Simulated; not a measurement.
# How long does B2PLYP take for C6H5F2?

C6H5F2 (SMILES FC1=CC=C[CH+]C1F) has 13 atoms, and is taken here with a charge of +1 and with spin multiplicity 1. A run at the B2PLYP/def2-TZVPP level took 34 s, on 4 threads of an AMD EPYC (Zen 3).

Neighbour distances: C–F 1.28 to 1.34 Å, C–C 1.35 to 1.48 Å, C–H 1.08 to 1.13 Å. Single points, computed with an electronic-structure code. Settings: def2-TZVPP. Hardware for each run: 4 threads of an AMD EPYC (Zen 3).

| Method | Energy (hartree) | Wall time | Notes |
| --- | --- | --- | --- |
| LDA | −427.77572 | 6.0 s |  |
| PBE-D4 | −430.69465 | 9.0 s |  |
| r²SCAN-D4 | −430.95475 | 14 s |  |
| B3LYP-D4 | −431.18667 | 12 s |  |
| PBE0-D4 | −430.70818 | 12 s |  |
| ωB97M-V | −431.02655 | 27 s |  |
| B2PLYP | −430.85390 | 34 s | 8 frozen orbitals |

At the same numerical settings on the same kind of machine, r²SCAN-D4 took about 1.6 times as long as PBE-D4, ωB97M-V about 3.0 times and B2PLYP about 3.8 times.

The B2PLYP run was launched with `dft run input.yaml --threads 4 --pin off --max-ram 10240MiB --backend cpu --events-out ev --progress --plain --runs-dir out`.

Each time is the wall time of a single run on a host shared with other jobs, which makes it rough. The times of the program are those of a development build of December 2026. Unless noted, its times include a search for a lower state from other starts. Results belong to these settings; their convergence is not shown here.
